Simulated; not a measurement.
# Si2Cl: results and run times by method

Si2Cl has 3 atoms, and is taken here with a charge of +1 and with spin multiplicity 5, which need not be its ground state. A run at the CCSD(T)/def2-QZVPP level (210 basis functions) finished in 52 s, on 4 threads of an Intel Xeon 6975P-C (Granite Rapids). Every run below took under a minute.

Neighbour distances: Si–Cl 2.08 Å, Si–Si 2.32 Å. Single points, computed with an electronic-structure code. Settings: unrestricted.

| Method | Basis | Energy (hartree) | Correlation energy (hartree) | Wall time | Hardware | Notes |
| --- | --- | --- | --- | --- | --- | --- |
| PBE | cc-pVDZ (54 functions) | −1038.26613 | – | 3.4 s | 1 thread, Intel Xeon 6975P-C (Granite Rapids) |  |
| r²SCAN | cc-pVDZ (54 functions) | −1038.66466 | – | 4.4 s | 1 thread, Intel Xeon 6975P-C (Granite Rapids) |  |
| HF | cc-pVDZ (54 functions) | −1036.99007 | – | 0.97 s | 1 thread, Intel Xeon 6975P-C (Granite Rapids) |  |
| B3LYP | cc-pVDZ (54 functions) | −1038.78318 | – | 1.6 s | 1 thread, Intel Xeon 6975P-C (Granite Rapids) |  |
| PBE0 | cc-pVDZ (54 functions) | −1038.34983 | – | 1.3 s | 1 thread, Intel Xeon 6975P-C (Granite Rapids) |  |
| ωB97M-V | cc-pVDZ (54 functions) | −1038.67447 | – | 4.9 s | 1 thread, Intel Xeon 6975P-C (Granite Rapids) |  |
| PBE-QIDH | cc-pVDZ (54 functions) | −1038.05478 | – | 2.7 s | 1 thread, Intel Xeon 6975P-C (Granite Rapids) | 15 frozen orbitals |
| RPA@PBE | cc-pVDZ (54 functions) | −1037.39600 | −0.44134 | 4.9 s | 1 thread, Intel Xeon 6975P-C (Granite Rapids) | 15 frozen orbitals |
| CCSD(T) | cc-pVDZ (54 functions) | −1037.26791 | −0.27784 | 12 s | 1 thread, Intel Xeon 6975P-C (Granite Rapids) | 15 frozen orbitals |
| CCSD(T) | def2-TZVPP (126 functions) | −1037.37896 | −0.36541 | 30 s | 1 × NVIDIA H100 + 2 threads, AMD EPYC 7R13 (Zen 3) | 15 frozen orbitals |
| CCSD(T) | def2-QZVPP (210 functions) | −1037.43636 | −0.39345 | 52 s | 4 threads, Intel Xeon 6975P-C (Granite Rapids) | 15 frozen orbitals |
| CCSDT(Q) | cc-pVDZ (54 functions) | −1037.27111 | −0.28104 | 39 s | 1 thread, Intel Xeon 6975P-C (Granite Rapids) | 15 frozen orbitals |

No ratio to PBE/cc-pVDZ is drawn for the higher levels, because of different hardware or settings or searches for a lower state. CCSDT(Q)/cc-pVDZ lies 3.20 millihartree below CCSD(T)/cc-pVDZ.

The CCSD(T)/def2-QZVPP run was launched with `dft run in.yaml --threads 4 --pin off --events-out ev --progress --plain --max-ram 9574MiB`.

Each time is the wall time of a single run on a shared host, where other jobs can slow it. Other jobs may have used the GPU too. The program was a development build of December 2026, and later builds may differ in speed. Unless noted, its times include a search for a lower state from other starts. The results hold for the settings shown, and need not be converged.
